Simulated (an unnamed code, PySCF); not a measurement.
# How long does CCSD(T) take for C5H3ClO2S?

C5H3ClO2S (SMILES O=C(O)c1csc(Cl)c1) has 12 atoms, and is taken here as neutral and with spin multiplicity 1. A run at the CCSD(T)/def2-SVP level (149 basis functions) needed 43 s in the unnamed code, on 4 threads of an Arm Neoverse V1.

Neighbour distances include: C–Cl 1.71 Å, C–S 1.71 to 1.74 Å, C–O 1.21 to 1.34 Å, C–C 1.36 to 1.47 Å. NMR calculations with field gradients, computed with PySCF 2.14.0 (with in-house routines). Settings: density fitting. Each run used 1 thread of an Arm Neoverse V1.
- B97-D (IGLO-II, 242 functions; also a triplet excitation): mean C shielding 46.8 ppm, mean H shielding 25.30 ppm, HOMO–LUMO gap 3.71 eV
- PBE0 (pcSseg-1, 182 functions; also fields on a grid): mean C shielding 41.9 ppm, mean H shielding 24.41 ppm, HOMO–LUMO gap 5.61 eV

Another geometry was used too. Neighbour distances include: C–Cl 1.72 Å, C–S 1.72 to 1.75 Å, C–O 1.21 to 1.35 Å, C–C 1.37 to 1.48 Å. Single points, computed with the unnamed code. Each one ran with 4 threads of an Arm Neoverse V1.
- MP2 (def2-TZVPP, 343 functions; 17 frozen orbitals): 13 s; energy −1199.60388 hartree, correlation energy −1.60320 hartree
- CCSD(T) (def2-SVP, 149 functions; 17 frozen orbitals): 43 s; energy −1198.66649 hartree, correlation energy −1.36259 hartree

No cost ratio is given, since the runs differ in settings.

Another geometry was used too. Neighbour distances include: C–Cl 1.71 Å, C–S 1.71 to 1.74 Å, C–O 1.20 to 1.34 Å, C–C 1.36 to 1.47 Å. Single point, computed with the unnamed code. Settings: def2-SVP (149 functions); no search from other starts. r²SCAN-D4 took 2.6 s on 4 threads of an Arm Neoverse V1. Result: energy −1200.43102 hartree.

The CCSD(T)/def2-SVP run was launched with `dft run input.yaml --threads 4 --pin off --max-ram 7830MiB --events-out events.jsonl --progress --plain --runs-dir runs`.

Each time is the wall time of a single run on a host shared with other jobs, which makes it rough. The times of the unnamed code are those of a development build of December 2026. Unless noted, its times include a search for a lower state from other starts. The results hold for the settings shown, and need not be converged.
